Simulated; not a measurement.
# MnH2S2 at 11 levels of theory: results, times and hardware

MnH2S2 has 5 atoms, and is taken here as neutral and with spin multiplicity 2. A run at the RPA@PBE/def2-TZVP level (131 basis functions) took 12 s, on 2 threads of an Intel Xeon 6975P-C (Granite Rapids), building on an earlier run. Every run below took under five minutes.

Neighbour distances: Mn–S 2.21 Å, S–H 1.36 Å. Single points, run with an electronic-structure code. Settings: def2-TZVP (131 functions); unrestricted; no search from other starts; started from an earlier run. Each run used 2 threads of an Intel Xeon 6975P-C (Granite Rapids).

| Method | Energy (hartree) | Correlation energy (hartree) | Wall time | Notes |
| --- | --- | --- | --- | --- |
| LDA | −1943.49503 | – | 3.6 s |  |
| PBE-D4 | −1948.04410 | – | 11 s |  |
| B97M-V | −1948.13855 | – | 41 s |  |
| r²SCAN-D4 | −1948.54438 | – | 15 s |  |
| HF | −1946.02665 | – | 6.0 s |  |
| B3LYP-D4 | −1948.67864 | – | 11 s |  |
| PBE0-D4 | −1948.11208 | – | 12 s |  |
| ωB97M-V | −1948.47265 | – | 2.0 min |  |
| B2PLYP | −1948.13072 | – | 27 s | 15 frozen orbitals |
| MP2 | −1946.74399 | −0.71735 | 9.5 s | 15 frozen orbitals |
| RPA@PBE | −1947.16246 | −1.28576 | 12 s | 15 frozen orbitals |

No ratio to PBE-D4 is drawn for the higher levels, because of a start from an earlier run. ⟨S²⟩ of the unrestricted determinant reaches 2.75, against 0.75 for a pure spin state.

The RPA@PBE run was launched with `dft run in.yaml --threads 2 --pin off --events-out ev --progress --plain --max-ram 4352MiB`.

Each time is the wall time of a single run on a shared host, where other jobs can slow it. The times of the program are those of a development build of December 2026. The results hold for the settings shown, and need not be converged.
